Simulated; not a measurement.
# What PBE and CCSD(T) cost for SiH2SO

SiH2SO has 5 atoms, and is taken here as neutral and with spin multiplicity 1. A run at the CCSD(T)/def2-TZVPP level (143 basis functions) finished in 12 s, on 2 threads of an Arm Neoverse V2. Every run below took under a minute.

Neighbour distances include: Si–S 2.23 Å, S–O 1.77 Å, Si–O 1.96 Å, Si–H 1.53 Å. Single points, run with an electronic-structure code. Settings: def2-TZVPP (143 functions). Each one ran with 2 threads of an Arm Neoverse V2.
- PBE-D4: 1.1 s; energy −763.71699 hartree
- r²SCAN-D4: 2.8 s; energy −764.01114 hartree
- B3LYP-D4: 1.6 s; energy −764.15017 hartree
- PBE0-D4: 1.6 s; energy −763.76660 hartree, HOMO–LUMO gap 4.26 eV
- ωB97M-V: 6.0 s; energy −764.04649 hartree
- CCSD(T) (11 frozen orbitals): 12 s; energy −763.05723 hartree, correlation energy −0.58158 hartree

With matching settings and hardware, r²SCAN-D4 took about 2.6 times as long as PBE-D4, ωB97M-V about 5.5 times and CCSD(T) about 11 times.

The CCSD(T) run was launched with `dft run in.yaml --threads 2 --pin off --events-out ev --progress --plain --max-ram 4352MiB`.

Each time is the wall time of a single run on a host shared with other jobs, which makes it rough. The program was a development build of December 2026, and later builds may differ in speed. Unless noted, its times include a search for a lower state from other starts. The results hold for the settings shown, and need not be converged.
